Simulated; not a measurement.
# Timings for C3H7GaSi: PBEsol and PBE0-DH

C3H7GaSi (SMILES C#CC[SiH2][GaH2]) has 12 atoms, and is taken here as neutral and with spin multiplicity 3, which need not be its ground state. A run at the PBE0-DH/STO-3G level (49 basis functions) needed 10 s, on 4 threads of an AMD EPYC 9R45 (Zen 5).

Neighbour distances include: Ga–Si 2.45 Å, Si–C 1.89 Å, C–C 1.21 to 1.41 Å, Ga–H 1.50 to 1.63 Å. The geometry need not be a minimum. Single point with forces, run with an electronic-structure code. Settings: STO-3G (49 functions); unrestricted. PBE0-DH (17 frozen orbitals) took 10 s on 4 threads of an AMD EPYC 9R45 (Zen 5). Result: energy −2304.81918 hartree.

Another geometry was used too. Neighbour distances include: Ga–Si 2.62 Å, Si–C 1.79 Å, C–C 1.29 to 1.68 Å, Ga–H 1.67 to 1.75 Å. No bond of normal length joins C3H6GaSi and H, which come within 1.43 Å. The geometry need not be a minimum. Single point, run with an electronic-structure code. Settings: def2-mTZVPP (155 functions); unrestricted; density fitting. PBEsol-D4 took 3.8 s on 4 threads of an AMD EPYC 9R45 (Zen 5). Result: energy −2329.37472 hartree.

The PBE0-DH/STO-3G run was launched with `dft run in.yaml --threads 4 --pin off --events-out ev --progress --plain --max-ram 10444MiB`.

Each time is the wall time of a single run on a shared host, where other jobs can slow it. The times of the program are those of a development build of December 2026. Unless noted, its times include a search for a lower state from other starts. Results belong to these settings; their convergence is not shown here.
